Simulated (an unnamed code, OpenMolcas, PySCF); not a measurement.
# The cost of calculations on C3H12AlN

C3H12AlN (SMILES C[N+](C)(C)[AlH3-]) has 17 atoms, and is taken here as neutral and with spin multiplicity 1. A run at the CCSD(T)/def2-TZVPP level (334 basis functions) took 21 min in the unnamed code, on 4 threads of an Arm Neoverse V2.

Neighbour distances: Al–N 2.05 Å, C–N 1.47 Å, Al–H 1.61 Å, C–H 1.09 to 1.10 Å. Single points, run with the unnamed code. Hardware for each run: 4 threads of an Arm Neoverse V2.

| Method | Basis | Energy (hartree) | Correlation energy (hartree) | HOMO–LUMO gap (eV) | Dipole (D) | Wall time | Notes |
| --- | --- | --- | --- | --- | --- | --- | --- |
| LDA | def2-TZVPP (334 functions) | −416.10280 | – | 5.46 | – | 2.2 s |  |
| revPBE-D4 | def2-TZVPP (334 functions) | −418.71336 | – | 5.79 | – | 3.5 s |  |
| B97M-V | def2-TZVPP (334 functions) | −418.73551 | – | 6.19 | – | 14 s |  |
| r²SCAN-D4 | def2-TZVPP (334 functions) | −418.65324 | – | 6.47 | 5.21 | 7.5 s | also forces |
| HSE06-D4 | def2-TZVPP (334 functions) | −418.44608 | – | 6.97 | – | 5.5 s |  |
| PBE0-D4 | def2-TZVPP (334 functions) | −418.46460 | – | 7.74 | – | 4.8 s |  |
| ωB97X-V | def2-TZVPP (334 functions) | −418.70350 | – | 12.08 | – | 12 s |  |
| PBE-QIDH | def2-TZVPP (334 functions) | −418.34857 | – | – | – | 10 s | 9 frozen orbitals |
| MP2 | def2-QZVPP (658 functions) | −417.95405 | −0.91380 | – | – | 48 s | 9 frozen orbitals |
| RPA@PBE | def2-TZVPP (334 functions) | −418.46353 | −1.49644 | – | – | 8.5 s | 9 frozen orbitals |
| CCSD(T) | def2-TZVPP (334 functions) | −417.98246 | −0.95827 | – | – | 21 min | 9 frozen orbitals |

On like hardware and at like settings, PBE-QIDH/def2-TZVPP took about 4.6 times as long as LDA/def2-TZVPP, RPA@PBE/def2-TZVPP about 3.9 times and CCSD(T)/def2-TZVPP about 570 times. No ratio to LDA/def2-TZVPP is drawn for r²SCAN-D4/def2-TZVPP or MP2/def2-QZVPP, since the runs differ in settings.

Neighbour distances: Al–N 2.05 Å, C–N 1.47 Å, Al–H 1.61 Å, C–H 1.09 to 1.10 Å. Single points, computed with OpenMolcas 26.06. Settings: 6-31G* (98 functions). Hardware for each run: 1 thread of an Intel Xeon 6975P-C (Granite Rapids).

| Method | Energy (hartree) | Correlation energy (hartree) | HOMO–LUMO gap (eV) | Dipole (D) | Notes |
| --- | --- | --- | --- | --- | --- |
| PBE | −418.29357 | – | 6.03 | 5.36 | also forces |
| r²SCAN | −418.54777 | – | 6.78 | 5.41 | also forces |
| HF | −416.92868 | – | 14.08 | 5.52 | also forces |
| PBE0 | −418.35922 | – | 8.10 | 5.40 | also forces |
| B2PLYP | −418.33195 | – | – | – | 9 frozen orbitals |
| MP2 | −417.54773 | −0.61904 | – | – | 9 frozen orbitals |
| CCSD(T) | −417.63372 | −0.70504 | – | – | 9 frozen orbitals; Cholesky decomposition |

The geometry is the same as just above. Single points, run with PySCF 2.14.0. Settings: 6-31G* (98 functions). Hardware for each run: 1 thread of an Intel Xeon at 2.7 GHz.

| Method | Energy (hartree) | Correlation energy (hartree) | HOMO–LUMO gap (eV) | Dipole (D) | Notes |
| --- | --- | --- | --- | --- | --- |
| PBE | −418.29358 | – | 6.03 | 5.36 |  |
| r²SCAN | −418.54777 | – | 6.78 | 5.41 |  |
| B3LYP | −418.72219 | – | 7.73 | 5.39 |  |
| CCSD(T) | −417.63372 | −0.70504 | – | – | 9 frozen orbitals |

The CCSD(T)/def2-TZVPP run was launched with `dft run in.yaml --threads 4 --pin off --events-out ev --progress --plain --max-ram 11315MiB`.

Each time is the wall time of a single run on a host shared with other jobs, which makes it rough. The unnamed code was a development build of December 2026, and later builds may differ in speed. Unless noted, its times include a search for a lower state from other starts. Results belong to these settings; their convergence is not shown here.
